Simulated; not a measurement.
# How long does PBE0 take for CH3F3Zr?

CH3F3Zr has 8 atoms, and is taken here with a charge of −1 and with spin multiplicity 2. A run at the PBE0-D4/def2-TZVPD level (224 basis functions) took 42 s, on 4 threads of an Arm Neoverse V2, building on an earlier run. Every run below took under a minute.

Neighbour distances: Zr–F 1.90 Å, Zr–C 2.20 Å, C–H 1.10 Å. Single points, computed with an electronic-structure code. Settings: def2-TZVPD (224 functions); unrestricted; no search from other starts; core potential; started from an earlier run. Each one ran with 4 threads of an Arm Neoverse V2.

| Method | Energy (hartree) | Wall time |
| --- | --- | --- |
| PBE-D4 | −386.57901 | 25 s |
| r²SCAN-D4 | −386.77215 | 26 s |
| PBE0-D4 | −386.54370 | 42 s |

No ratio to PBE-D4 is drawn for r²SCAN-D4 or PBE0-D4, because of a start from an earlier run. The highest filled level lies above zero in at least one run, where the extra charge is then held only by the finite basis.

The PBE0-D4 run was launched with `dft run in.yaml --threads 4 --pin off --events-out ev --progress --plain --max-ram 3916MiB`.

Times are wall-clock times, each measured once on a shared host, where other jobs can slow it. The times of the program are those of a development build of December 2026. The results hold for the settings shown, and need not be converged.
